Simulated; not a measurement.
# What BLYP and CCSD(T) cost for C2H10N2Si

C2H10N2Si (SMILES CN([SiH3])CN) has 15 atoms, and is taken here as neutral and with spin multiplicity 1. A run at the CCSD(T)/def2-TZVPP level (306 basis functions) took 3.3 min, on 4 threads of an Intel Xeon 6975P-C (Granite Rapids). Every run below took under five minutes.

Neighbour distances include: Si–N 1.72 Å, C–N 1.44 to 1.45 Å, Si–H 1.49 to 1.50 Å, N–H 1.01 Å. Single points, computed with an electronic-structure code. Each one ran with 4 threads of an Intel Xeon 6975P-C (Granite Rapids).

| Method | Basis | Energy (hartree) | Correlation energy (hartree) | HOMO–LUMO gap (eV) | Dipole (D) | Wall time | Notes |
| --- | --- | --- | --- | --- | --- | --- | --- |
| BLYP-D4 | def2-TZVPP (306 functions) | −481.23870 | – | 4.90 | – | 1.6 s |  |
| revPBE-D4 | def2-TZVPP (306 functions) | −481.22181 | – | 4.98 | – | 1.4 s |  |
| B97M-V | def2-TZVPP (306 functions) | −481.21810 | – | 5.47 | – | 4.9 s |  |
| r²SCAN-D4 | def2-TZVPP (306 functions) | −481.17150 | – | 5.62 | 1.35 | 3.0 s | also forces |
| BHLYP-D4 | def2-TZVPP (306 functions) | −481.20723 | – | 9.07 | – | 2.2 s |  |
| HSE06-D4 | def2-TZVPP (306 functions) | −480.95054 | – | 6.28 | – | 2.5 s |  |
| PBE0-D4 | def2-TZVPP (306 functions) | −480.96901 | – | 7.06 | – | 2.3 s |  |
| PBE-QIDH | def2-TZVPP (306 functions) | −480.85186 | – | – | – | 4.2 s | 9 frozen orbitals |
| MP2 | def2-QZVPP (598 functions) | −480.46455 | −0.97000 | – | – | 21 s | 9 frozen orbitals |
| RPA@PBE | def2-TZVPP (306 functions) | −480.95070 | −1.53428 | – | – | 4.2 s | 9 frozen orbitals |
| CCSD(T) | def2-TZVPP (306 functions) | −480.47603 | −1.00018 | – | – | 3.3 min | 9 frozen orbitals |

With matching settings and hardware, PBE-QIDH/def2-TZVPP took about 2.7 times as long as BLYP-D4/def2-TZVPP, RPA@PBE/def2-TZVPP about 2.7 times and CCSD(T)/def2-TZVPP about 130 times. No ratio to BLYP-D4/def2-TZVPP is drawn for r²SCAN-D4/def2-TZVPP or MP2/def2-QZVPP, since the runs differ in settings.

The CCSD(T)/def2-TZVPP run was launched with `dft run in.yaml --threads 4 --pin off --events-out ev --progress --plain --max-ram 10444MiB`.

Times are wall-clock times, each measured once on a shared host, where other jobs can slow it. The times of the program are those of a development build of December 2026. Unless noted, its times include a search for a lower state from other starts. Results belong to these settings; their convergence is not shown here.
